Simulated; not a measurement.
Timings for SnGeSiH4: r²SCAN, CCSD(T) and more

SnGeSiH4 (SMILES [SiH3][GeH]=[Sn]) has 7 atoms, and is taken here as neutral and with spin multiplicity 1. A run at the CCSD(T)/def2-TZVP level (159 basis functions) needed 64 s, on 2 threads of an Intel Xeon Platinum 8259CL (Cascade Lake). Every run below took under five minutes.

Neighbour distances: Sn–Ge 2.47 Å, Ge–Si 2.37 Å, Ge–H 1.54 Å, Si–H 1.50 Å. Single points, run with an electronic-structure code. Settings: core potential. Each run used 2 threads of an Intel Xeon Platinum 8259CL (Cascade Lake).

Method   Basis                       Energy (hartree)  Correlation energy (hartree)  HOMO–LUMO gap (eV)  Dipole (D)  Wall time  Notes
PBE0     def2-TZVPD (189 functions)  −2582.80859       –                             2.14                1.27        8.1 s      also forces
CCSD(T)  def2-TZVP (159 functions)   −2580.68295       −0.71772                      –                   –           64 s       18 frozen orbitals

No ratio is drawn from the two times, since the runs differ in settings.

Another geometry was used too. Neighbour distances: Sn–Ge 2.44 Å, Ge–Si 2.36 Å, Ge–H 1.55 Å, Si–H 1.47 Å. Single point, run with an electronic-structure code. Settings: def2-SVP (96 functions); no search from other starts; core potential. r²SCAN-D4 took 2.8 s on 2 threads of an Intel Xeon Platinum 8259CL (Cascade Lake). Result: energy −2582.86422 hartree, HOMO–LUMO gap 0.98 eV.

The CCSD(T)/def2-TZVP run was launched with:
    dft run input.yaml --threads 2 --pin off --max-ram 4350MiB --events-out events.jsonl --progress --plain --runs-dir runs

Each time is the wall time of a single run on a host shared with other jobs, which makes it rough. The times of the program are those of a development build of December 2026. Unless noted, its times include a search for a lower state from other starts. The results hold for the settings shown, and need not be converged.
